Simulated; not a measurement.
Timings for C2H7NO2Si2: r²SCAN, CCSD(T) and more

C2H7NO2Si2 (SMILES O=C[SiH2]N([SiH3])C=O) has 14 atoms, and is taken here as neutral and with spin multiplicity 1. A run at the CCSD(T)/def2-SVP level (141 basis functions) needed 23 s, on 2 threads of an Intel Xeon 6975P-C (Granite Rapids).

Neighbour distances include: Si–N 1.78 to 1.79 Å, Si–C 1.93 Å, C–O 1.21 to 1.22 Å, C–N 1.37 Å. Single points, run with an electronic-structure code. Each one ran with 2 threads of an Intel Xeon 6975P-C (Granite Rapids).

Method   Basis                       Energy (hartree)  Correlation energy (hartree)  Wall time  Notes
MP2      def2-TZVPP (337 functions)  −863.24466        −1.22079                      14 s       15 frozen orbitals
CCSD(T)  def2-SVP (141 functions)    −862.54931        −1.07068                      23 s       15 frozen orbitals

No ratio is drawn from the two times, since the runs differ in settings.

Another geometry was used too. Neighbour distances include: Si–N 1.75 to 1.78 Å, Si–C 1.92 Å, C–O 1.20 to 1.22 Å, C–N 1.33 Å. Single point, computed with an electronic-structure code. Settings: def2-SVP (141 functions); no search from other starts. r²SCAN-D4 took 2.6 s on 2 threads of an Intel Xeon 6975P-C (Granite Rapids). Result: energy −864.02259 hartree, HOMO–LUMO gap 3.45 eV.

The CCSD(T)/def2-SVP run was launched with:
    dft run input.yaml --threads 2 --pin off --max-ram 5220MiB --events-out events.jsonl --progress --plain --runs-dir runs

Times are wall-clock times, each measured once on a shared host, where other jobs can slow it. The times of the program are those of a development build of December 2026. Unless noted, its times include a search for a lower state from other starts. The results hold for the settings shown, and need not be converged.
